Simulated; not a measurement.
C2H9Si2 at 4 levels of theory: results, times and hardware

C2H9Si2 (SMILES C[Si+](C)[SiH3]) has 13 atoms, and is taken here with a charge of +1 and with spin multiplicity 1. A run at the CCSD(T)/def2-SVP level (109 basis functions) took 7.5 s, on 2 threads of an AMD EPYC 7R43 (Zen 3).

Neighbour distances: Si–Si 2.36 Å, Si–C 1.84 Å, Si–H 1.49 Å, C–H 1.10 to 1.11 Å. Single points, run with an electronic-structure code. Hardware for each run: 2 threads of an AMD EPYC 7R43 (Zen 3).

Method   Basis                       Energy (hartree)  Correlation energy (hartree)  HOMO–LUMO gap (eV)  Wall time  Notes
PBE0     def2-TZVPD (241 functions)  −660.03858        –                             5.51                12 s       also forces
MP2      def2-TZVPP (272 functions)  −659.22099        −0.57733                      –                   8.7 s      12 frozen orbitals
CCSD(T)  def2-SVP (109 functions)    −658.89972        −0.55216                      –                   7.5 s      12 frozen orbitals

No ratio to PBE0/def2-TZVPD is drawn for MP2/def2-TZVPP or CCSD(T)/def2-SVP, since the runs differ in settings.

Another geometry was used too. Neighbour distances: Si–Si 2.37 Å, Si–C 1.89 Å, Si–H 1.46 Å, C–H 1.09 Å. Single point, run with an electronic-structure code. Settings: def2-SVP (109 functions); no search from other starts. r²SCAN-D4 took 1.6 s on 2 threads of an AMD EPYC 7R43 (Zen 3). Result: energy −659.98040 hartree.

The CCSD(T)/def2-SVP run was launched with:
    dft run input.yaml --threads 2 --pin off --max-ram 4350MiB --events-out events.jsonl --progress --plain --runs-dir runs

Each time is the wall time of a single run on a host shared with other jobs, which makes it rough. The times of the program are those of a development build of December 2026. Unless noted, its times include a search for a lower state from other starts. The results hold for the settings shown, and need not be converged.
